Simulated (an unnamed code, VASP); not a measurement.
# AgH12O6F at 2 levels of theory: results, times and hardware

The system is a disordered cell of composition AgH12O6F. A run at the r²SCAN-D3(BJ) level (20 atoms, 1×1×1 k mesh) took 76 s in VASP, with 1 MPI rank on an Intel Xeon.

Starting cell: 20 atoms, edges of 6.073 Å, angles of 90°, 11.20 Å³ per atom. Relaxation of the atoms, run with the unnamed code. Further output: fields on a grid. Settings: plane waves to 420 eV with PAW; a 1×1×1 k mesh; no spin polarisation; PBE. Result: gap 2.97 eV.

Another structure of this composition: 20 atoms, edges of 5.864 Å, angles of 90°, 10.08 Å³ per atom. Single point with forces, stress and fields on a grid, computed with VASP 6.6.1. Settings: plane waves to 580 eV with PAW (Ag, F, H, O); a 1×1×1 k mesh; no spin polarisation. r²SCAN-D3(BJ) took 76 s with 1 MPI rank on an Intel Xeon. Result: pressure −0.4 GPa, largest force 2.142 eV/Å.

The forces show that the atoms are well away from equilibrium. The time of r²SCAN-D3(BJ) includes a first step with PBE, which took 20 s.

Each step of the r²SCAN-D3(BJ) run was launched with `mpirun -np 1 vasp_gam > vasp.out`.

Times are wall-clock times, each measured once on a host shared with other jobs, which makes it rough. Gaps lie between the cell's highest filled and lowest empty level on the k mesh. The 1×1×1 mesh is coarse, and a denser one would cost more. The results hold for the settings shown, and need not be converged.
